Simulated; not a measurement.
Timings for Si24CO47: PBE, HSE06 and more

The system is a supercell of composition Si24CO47 with a charge of −2 per cell. A run at the HSE06 level (72 atoms, 1×1×1 k mesh) finished in 29 s, on 8 threads of an Intel Xeon 6975P-C (Granite Rapids), building on an earlier run.

Cell: 72 atoms, edges of 10.042, 10.042 and 11.019 Å, angles of 90°, 90° and 120°, 13.36 Å³ per atom. Single points with forces, run with an electronic-structure code. Settings: a 1×1×1 k mesh; no spin polarisation. Hardware for each run: 8 threads of an Intel Xeon 6975P-C (Granite Rapids).

Method  Basis                         Gap (eV)  Largest force (eV/Å)  Wall time  Notes
PBE     PAW (an earlier set), 420 eV  1.42      0.026                 1.5 s      started from an earlier run
r²SCAN  PAW (an earlier set), 500 eV  1.77      0.395                 4.7 s
HSE06   PAW (an earlier set), 420 eV  2.55      0.499                 29 s       started from an earlier run; also populations and analysis of states

No ratio to PBE is drawn for r²SCAN or HSE06, since the runs differ in settings. The gap is 1.13 eV wider with HSE06 than with PBE.

The HSE06 run was launched with:
    dft run input.yaml --threads 8 --pin off --max-ram 18841MiB --backend cpu --events-out ev --progress --plain --runs-dir out

Each time is the wall time of a single run on a host shared with other jobs, which makes it rough. The times of the program are those of a development build of December 2026. Gaps lie between the cell's highest filled and lowest empty level on the k mesh. The 1×1×1 mesh is coarse, and a denser one would cost more. Results belong to these settings; their convergence is not shown here.
